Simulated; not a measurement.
# What PBE and PBE0 cost for LiGa15N15

The system is a supercell of composition LiGa15N15. A run at the PBE0 level (31 atoms, 1×1×1 shifted k mesh) needed 49 s, on 8 threads of an Intel Xeon Platinum 8581C (Emerald Rapids), building on an earlier run. Every run below took under a minute.

Cell: 31 atoms, edges of 6.437, 6.437 and 10.487 Å, angles of 90°, 90° and 120°, 12.14 Å³ per atom. Single points with forces, run with an electronic-structure code. Settings: plane waves to 420 eV with PAW (an earlier set); a 1×1×1 shifted k mesh; spin-polarised; total moment held; started from an earlier run. Hardware for each run: 8 threads of an Intel Xeon Platinum 8581C (Emerald Rapids).
- PBE (also populations, field gradients and analysis of states): 4.0 s; gap 0.72 eV, largest force 0.017 eV/Å, net moment 1.00 μB
- PBE0: 49 s; gap 2.36 eV, largest force 0.375 eV/Å, net moment 1.00 μB

No cost ratio is given, since the runs differ in settings. From PBE to PBE0 the gap goes from 0.72 to 2.36 eV. At one k point in this cell, the results of PBE0 may be off.

The PBE0 run was launched with `dft run input.yaml --threads 8 --pin off --max-ram 18841MiB --backend cpu --events-out ev --progress --plain --runs-dir out`.

Times are wall-clock times, each measured once on a shared host, where other jobs can slow it. The times of the program are those of a development build of December 2026. With spin, its times can include a search for a lower state. Gaps lie between the cell's highest filled and lowest empty level on the k mesh. The 1×1×1 mesh is coarse, and a denser one would cost more. Results belong to these settings; their convergence is not shown here.
